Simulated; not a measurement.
# The cost of calculations on Ge10H16

Ge10H16 has 26 atoms, and is taken here with a charge of −1 and with spin multiplicity 2. A run at the PBE0-D4/def2-TZVP level (576 basis functions) took 31 s, on one NVIDIA H100 GPU and 2 threads of an AMD EPYC 7R13 (Zen 3).

Neighbour distances: Ge–Ge 2.45 Å, Ge–H 1.56 Å. Single points, run with an electronic-structure code. Settings: def2-TZVP (576 functions); unrestricted; no search from other starts; density fitting. Hardware for each run: one NVIDIA H100 GPU and 2 threads of an AMD EPYC 7R13 (Zen 3).

| Method | Energy (hartree) | Wall time | Notes |
| --- | --- | --- | --- |
| PBE-D4 | −20776.72074 | 23 s | started from an earlier run |
| PBE0-D4 | −20777.27274 | 31 s |  |
| r²SCAN0-D4 | −20779.59291 | 23 s | started from an earlier run |

No ratio to PBE-D4 is drawn for PBE0-D4 or r²SCAN0-D4, because of different settings or a start from an earlier run. The highest filled level lies above zero in at least one run, where the extra charge is then held only by the finite basis.

The PBE0-D4 run was launched with `dft run in.yaml --threads 2 --pin off --events-out ev --progress --plain --max-ram 32768MiB --backend cuda --devices 0, --max-vram 18GiB`.

Times are wall-clock times, each measured once on a host shared with other jobs, which makes it rough. Other jobs may have used the GPU too. The program was a development build of December 2026, and later builds may differ in speed. Results belong to these settings; their convergence is not shown here.
